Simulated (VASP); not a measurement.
# What PBEsol and r²SCAN cost for USn3

The system is a crystal of composition USn3. A run at the r²SCAN+SOC level (4 atoms, 5×5×5 k mesh) needed 32 min in VASP, with 1 MPI rank on an Intel Xeon Platinum 8375C (Ice Lake).

Cell: 4 atoms, space group Pm-3m, edges of 4.619 Å, angles of 90°, 24.64 Å³ per atom. Single points with populations, run with VASP 6.6.1.

| Method | Basis | k mesh | Gap (eV) | Pressure (GPa) | Net moment (μB) | Wall time | Hardware | Notes |
| --- | --- | --- | --- | --- | --- | --- | --- | --- |
| PBEsol-D3(BJ)+U | PAW (Sn_d, U), 500 eV | 6×6×6 | none | −3.1 | 2.74 | 2.4 min | 1 MPI rank, AMD EPYC 7R13 (Zen 3) | U = 4 eV on U; spin-polarised |
| r²SCAN+SOC | PAW (Sn_d, U), 800 eV | 5×5×5 | – | −1.1 | – | 32 min | 1 MPI rank, Intel Xeon Platinum 8375C (Ice Lake) | noncollinear spin; also fields on a grid |

No cost ratio is given, since the runs differ in hardware and settings. The time of r²SCAN+SOC includes a first step with PBE, which took 7.0 min. A busy host probably lengthened the run of r²SCAN+SOC.

Each step of the r²SCAN+SOC run was launched with `mpirun -np 1 vasp_ncl > vasp.out`.

Times are wall-clock times, each measured once on a shared host, where other jobs can slow it. Some runs may not have reached the lowest state. Results belong to these settings; their convergence is not shown here.
